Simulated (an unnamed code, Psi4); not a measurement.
BNH4S at 9 levels of theory: results, times and hardware

BNH4S (SMILES NBS) has 7 atoms, and is taken here as neutral and with spin multiplicity 3, which need not be its ground state. A run at the CCSD(T)/def2-SVPD level (99 basis functions) finished in 1.7 min in the unnamed code, on 1 thread of an Arm Neoverse V1.

Neighbour distances include: B–S 1.82 Å, B–N 1.39 Å, S–H 1.34 Å, N–H 1.00 to 1.01 Å. Single points, run with the unnamed code. Settings: def2-SVPD (99 functions); unrestricted. Hardware for each run: 1 thread of an Arm Neoverse V1.

Method   Energy (hartree)  Correlation energy (hartree)  Wall time  Notes
PBE      −479.61815        –                             27 s
SVWN5    −477.77828        –                             14 s
r²SCAN   −479.82162        –                             44 s
HF       −478.68871        –                             20 s
B3LYP    −479.91903        –                             83 s
BHLYP    −479.83672        –                             23 s
PBE0     −479.65490        –                             29 s
MP2      −479.08638        −0.39767                      15 s       7 frozen orbitals
CCSD(T)  −479.14392        −0.45521                      1.7 min    7 frozen orbitals

No ratio to PBE is drawn for the higher levels, because of different settings or searches for a lower state. MP2 gives 87 % of the correlation energy of CCSD(T).

The geometry is the same as above. Single points, computed with Psi4 1.11. Settings: def2-SVPD (99 functions); unrestricted.

Method  Energy (hartree)  Dipole (D)  Notes
PBE     −479.61815        1.81        also forces
r²SCAN  −479.82164        1.99
B3LYP   −479.91900        1.94

No ratio to PBE is drawn for r²SCAN or B3LYP, since the runs differ in hardware and settings.

The CCSD(T) run was launched with:
    dft run input.yaml --threads 1 --pin off --max-ram 2610MiB --events-out events.jsonl --progress --plain --runs-dir runs

Each time is the wall time of a single run on a host shared with other jobs, which makes it rough. The times of the unnamed code are those of a development build of December 2026. Unless noted, its times include a search for a lower state from other starts. Results belong to these settings; their convergence is not shown here.
